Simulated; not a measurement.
InGeH3ClF: results and run times by method

InGeH3ClF (SMILES [F][In]([Cl])[GeH3]) has 7 atoms, and is taken here as neutral and with spin multiplicity 3, which need not be its ground state. A run at the BHLYP-D3(BJ)/def2-mTZVPP level (138 basis functions) needed 20 s, on 4 threads of an Arm Neoverse V1.

Neighbour distances: In–Ge 2.58 Å, In–Cl 2.32 Å, In–F 1.95 Å, Ge–H 1.53 Å. Single points with forces, run with an electronic-structure code. Settings: unrestricted. Each one ran with 4 threads of an Arm Neoverse V1.

Method        Basis                         Energy (hartree)  Dipole (D)  Wall time  Notes
SVWN5         x2c-TZVPPall (223 functions)  −8531.95920       3.27        11 s
BHLYP-D3(BJ)  def2-mTZVPP (138 functions)   −2828.81541       4.94        20 s       core potential

No cost ratio is given, since the runs differ in settings.

The BHLYP-D3(BJ)/def2-mTZVPP run was launched with:
    dft run in.yaml --threads 4 --pin off --events-out ev --progress --plain --max-ram 10444MiB

Each time is the wall time of a single run on a shared host, where other jobs can slow it. The times of the program are those of a development build of December 2026. Unless noted, its times include a search for a lower state from other starts. Results belong to these settings; their convergence is not shown here.
